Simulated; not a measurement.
# How long does CCSD(T) take for Si2H4F?

Si2H4F has 7 atoms, and is taken here with a charge of +1 and with spin multiplicity 1. A run at the CCSD(T)/def2-TZVPP level (171 basis functions) took 18 s, on 2 threads of an Intel Xeon. Every run below took under a minute.

Neighbour distances: Si–Si 2.64 Å, Si–F 1.59 Å, Si–H 1.48 Å. No bond of normal length joins Si2H2F, H and H, which come within 0.80 Å. Single points, run with an electronic-structure code. Settings: def2-TZVPP (171 functions). Hardware for each run: 2 threads of an Intel Xeon.
- PBE-D4: 1.7 s; energy −680.57267 hartree
- r²SCAN-D4: 2.7 s; energy −680.86232 hartree
- B3LYP-D4: 2.1 s; energy −681.02002 hartree
- PBE0-D4: 2.4 s; energy −680.62235 hartree, HOMO–LUMO gap 4.36 eV
- ωB97M-V: 5.5 s; energy −680.89182 hartree
- CCSD(T) (11 frozen orbitals): 18 s; energy −679.91733 hartree, correlation energy −0.53223 hartree

At the same numerical settings on the same kind of machine, r²SCAN-D4 took about 1.6 times as long as PBE-D4, ωB97M-V about 3.3 times and CCSD(T) about 11 times.

The CCSD(T) run was launched with `dft run in.yaml --threads 2 --pin off --events-out ev --progress --plain --max-ram 4352MiB`.

Each time is the wall time of a single run on a host shared with other jobs, which makes it rough. The program was a development build of December 2026, and later builds may differ in speed. Unless noted, its times include a search for a lower state from other starts. Results belong to these settings; their convergence is not shown here.
